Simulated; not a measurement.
# The cost of calculations on CH2O3

The system is a crystal of composition CH2O3. A relaxation of cell and atoms at the r²SCAN-D3(BJ) level (12 atoms, 6×6×4 k mesh) finished in 2.3 min, on 2 threads of an Arm Neoverse V1.

Starting cell: 12 atoms, space group Cmcm, edges of 4.404, 4.404 and 6.564 Å, angles of 90°, 90° and 93.1°, 10.59 Å³ per atom. Relaxation of cell and atoms, run with an electronic-structure code. Further output: fields on a grid. Settings: plane waves to 500 eV with PAW; a 6×6×4 k mesh; no spin polarisation. r²SCAN-D3(BJ) took 2.3 min on 2 threads of an Arm Neoverse V1. Result: relaxed volume 9.78 Å³/atom, gap 6.63 eV.

Starting cell: 12 atoms, space group Cmcm, edges of 4.296, 4.296 and 6.550 Å, angles of 90°, 90° and 93.9°, 10.05 Å³ per atom. Relaxation of cell and atoms, run with an electronic-structure code. Settings: plane waves to 420 eV with PAW; a 6×6×4 k mesh; no spin polarisation. PBE-D3(BJ) took 89 s on 2 threads of an Arm Neoverse V1. Result: relaxed volume 10.59 Å³/atom, gap 5.92 eV.

The r²SCAN-D3(BJ) run was launched with `dft run input.yaml --threads 2 --pin off --max-ram 5120MiB --backend cpu --events-out ev --progress --plain --runs-dir out`.

Each time is the wall time of a single run on a host shared with other jobs, which makes it rough. The program was a development build of December 2026, and later builds may differ in speed. Gaps are read on the k mesh, which can miss the band edges. The results hold for the settings shown, and need not be converged.
